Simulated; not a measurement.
What PBE and r²SCAN cost for K6MgSb2S8

The system is a periodic cell of composition K6MgSb2S8. A run at the r²SCAN level (17 atoms, 5×4×4 k mesh) finished in 7.8 min, on 2 threads of an Intel Xeon at 2.5 GHz (Skylake/Cascade Lake).

Cell: 17 atoms, space group P1, edges of 8.072, 8.295 and 8.491 Å, angles of 87.6°, 71.1° and 88.1°, 31.61 Å³ per atom. Single points with forces, stress, populations and field gradients, computed with an electronic-structure code. Settings: a 5×4×4 k mesh; no spin polarisation. Each run used 2 threads of an Intel Xeon at 2.5 GHz (Skylake/Cascade Lake).

Method  Basis        Gap (eV)  Pressure (GPa)  Largest force (eV/Å)  Wall time
PBE     PAW, 420 eV  1.42      0.0             0.043                 3.9 min
PBEsol  PAW, 420 eV  1.40      −1.3            0.213                 4.3 min
r²SCAN  PAW, 500 eV  1.71      −1.0            0.307                 7.8 min

No ratio to PBE is drawn for r²SCAN, since the runs differ in settings.

The r²SCAN run was launched with:
    dft run input.yaml --threads 2 --pin off --max-ram 5120MiB --backend cpu --events-out ev --progress --plain --runs-dir out

Times are wall-clock times, each measured once on a host shared with other jobs, which makes it rough. The program was a development build of December 2026, and later builds may differ in speed. Gaps are read on the k mesh, which can miss the band edges. Results belong to these settings; their convergence is not shown here.
